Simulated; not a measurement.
# What PBE and r²SCAN cost for Pd3Tl

The system is a crystal of composition Pd3Tl. A relaxation of cell and atoms at the r²SCAN level (8 atoms, 8×8×8 k mesh) took 3.0 min, on 1 thread of an Arm Neoverse V2.

Starting cell: 8 atoms, space group Pm-3n, edges of 5.135 Å, angles of 90°, 16.93 Å³ per atom. Relaxations of cell and atoms, run with an electronic-structure code. Settings: no spin polarisation. Each one ran with 1 thread of an Arm Neoverse V2.
- PBE (plane waves to 420 eV with PAW; 4×4×4 mesh): 27 s; relaxed volume 17.53 Å³/atom, no gap
- r²SCAN (plane waves to 500 eV with PAW; 8×8×8 mesh; also fields on a grid): 3.0 min; relaxed volume 17.00 Å³/atom, no gap

No cost ratio is given, since the runs differ in settings.

The r²SCAN run was launched with `dft run input.yaml --threads 1 --pin off --max-ram 3072MiB --backend cpu --events-out ev --progress --plain --runs-dir out`.

Each time is the wall time of a single run on a host shared with other jobs, which makes it rough. The program was a development build of December 2026, and later builds may differ in speed. The results hold for the settings shown, and need not be converged.
